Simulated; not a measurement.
# What PBE and CCSD(T) cost for C2H4AlN

C2H4AlN has 8 atoms, and is taken here as neutral and with spin multiplicity 1. A run at the CCSD(T)/def2-TZVPP level (191 basis functions) finished in 29 s, on 2 threads of an Intel Xeon Platinum 8488C (Sapphire Rapids). Every run below took under a minute.

Neighbour distances: Al–N 1.72 Å, Al–C 1.80 Å, C–N 1.25 Å, C–H 1.09 to 1.10 Å. Single points, computed with an electronic-structure code. Settings: def2-TZVPP (191 functions). Each run used 2 threads of an Intel Xeon Platinum 8488C (Sapphire Rapids).

| Method | Energy (hartree) | Correlation energy (hartree) | HOMO–LUMO gap (eV) | Wall time | Notes |
| --- | --- | --- | --- | --- | --- |
| PBE-D4 | −375.47315 | – | – | 1.7 s |  |
| r²SCAN-D4 | −375.66662 | – | – | 2.8 s |  |
| B3LYP-D4 | −375.81089 | – | – | 2.0 s |  |
| PBE0-D4 | −375.49635 | – | 3.42 | 2.1 s |  |
| ωB97M-V | −375.69663 | – | – | 5.5 s |  |
| CCSD(T) | −375.05378 | −0.65654 | – | 29 s | 8 frozen orbitals |

On like hardware and at like settings, r²SCAN-D4 took about 1.7 times as long as PBE-D4, ωB97M-V about 3.3 times and CCSD(T) about 17 times.

The CCSD(T) run was launched with `dft run in.yaml --threads 2 --pin off --events-out ev --progress --plain --max-ram 4352MiB`.

Times are wall-clock times, each measured once on a host shared with other jobs, which makes it rough. The times of the program are those of a development build of December 2026. Unless noted, its times include a search for a lower state from other starts. The results hold for the settings shown, and need not be converged.
